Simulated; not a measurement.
# How long does CCSD(T) take for BSiF2?

BSiF2 has 4 atoms, and is taken here with a charge of +1 and with spin multiplicity 1. A run at the CCSD(T)/def2-TZVPP level (135 basis functions) needed 7.2 s, on 1 thread of an Intel Xeon 6975P-C (Granite Rapids). Every run below took under ten seconds.

Neighbour distances: Si–F 1.60 Å, B–Si 2.38 Å, B–F 1.23 Å. Single points, computed with an electronic-structure code. Each run used 1 thread of an Intel Xeon 6975P-C (Granite Rapids).
- PBE0 (def2-TZVPD, 160 functions; also forces): 2.4 s; energy −513.50689 hartree, HOMO–LUMO gap 5.00 eV
- CCSD(T) (def2-TZVPP, 135 functions; 8 frozen orbitals): 7.2 s; energy −513.05200 hartree, correlation energy −0.68746 hartree

No ratio is drawn from the two times, since the runs differ in settings.

Another geometry was used too. Neighbour distances: Si–F 1.57 Å, B–Si 1.93 Å, B–F 1.24 Å. Single point, computed with an electronic-structure code. Settings: def2-SVP (60 functions); no search from other starts. r²SCAN-D4 took 0.56 s on 1 thread of an Intel Xeon 6975P-C (Granite Rapids). Result: energy −513.30789 hartree, HOMO–LUMO gap 1.68 eV.

The CCSD(T)/def2-TZVPP run was launched with `dft run input.yaml --threads 1 --pin off --max-ram 2610MiB --events-out events.jsonl --progress --plain --runs-dir runs`.

Times are wall-clock times, each measured once on a shared host, where other jobs can slow it. The program was a development build of December 2026, and later builds may differ in speed. Unless noted, its times include a search for a lower state from other starts. The results hold for the settings shown, and need not be converged.
